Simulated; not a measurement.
Timings for ReNiP2Se2: PBE and r²SCAN

The system is a crystal of composition ReNiP2Se2. A run at the r²SCAN level (6 atoms, 12×12×4 k mesh) finished in 75 s, on 1 thread of an Arm Neoverse V2. Every run below took under five minutes.

Cell: 6 atoms, space group P3m1, edges of 3.756, 3.756 and 9.765 Å, angles of 90°, 90° and 120°, 19.89 Å³ per atom. Single points with forces and stress, computed with an electronic-structure code. Settings: a 12×12×4 k mesh; no spin polarisation. Each one ran with 1 thread of an Arm Neoverse V2.

Method  Basis        Gap (eV)  Pressure (GPa)  Largest force (eV/Å)  Wall time  Notes
PBE     PAW, 420 eV  none      0.0             0.008                 3.6 min    also bands on a path, DOS, Bader charges, populations and fields on a grid
r²SCAN  PAW, 500 eV  none      −2.4            0.307                 75 s

No cost ratio is given, since the runs differ in settings.

The r²SCAN run was launched with:
    dft run input.yaml --threads 1 --pin off --max-ram 2560MiB --backend cpu --events-out ev --progress --plain --runs-dir out

Each time is the wall time of a single run on a shared host, where other jobs can slow it. The times of the program are those of a development build of December 2026. The results hold for the settings shown, and need not be converged.
